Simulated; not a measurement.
The cost of calculations on C4H3BClF

C4H3BClF (SMILES FC1=C(Cl)BC=C1) has 10 atoms, and is taken here as neutral and with spin multiplicity 1. A run at the r²SCAN-D4/def2-SVP level (117 basis functions) finished in 1.1 s, on 2 threads of an Intel Xeon 6975P-C (Granite Rapids). Every run below took under ten seconds.

Neighbour distances include: C–Cl 1.72 Å, C–F 1.33 Å, C–C 1.34 to 1.48 Å, B–C 1.57 Å. Single points, run with an electronic-structure code. Hardware for each run: 2 threads of an Intel Xeon 6975P-C (Granite Rapids).

Method     Basis                     Energy (hartree)  HOMO–LUMO gap (eV)  Wall time  Notes
r²SCAN-D4  def2-SVP (117 functions)  −738.51868        1.58                1.1 s      no search from other starts
HF         STO-3G (42 functions)     −728.28567        –                   0.16 s

No ratio is drawn from the two times, since the runs differ in settings.

The r²SCAN-D4/def2-SVP run was launched with:
    dft run input.yaml --threads 2 --pin off --max-ram 5220MiB --events-out events.jsonl --progress --plain --runs-dir runs

Times are wall-clock times, each measured once on a shared host, where other jobs can slow it. The times of the program are those of a development build of December 2026. Unless noted, its times include a search for a lower state from other starts. Results belong to these settings; their convergence is not shown here.
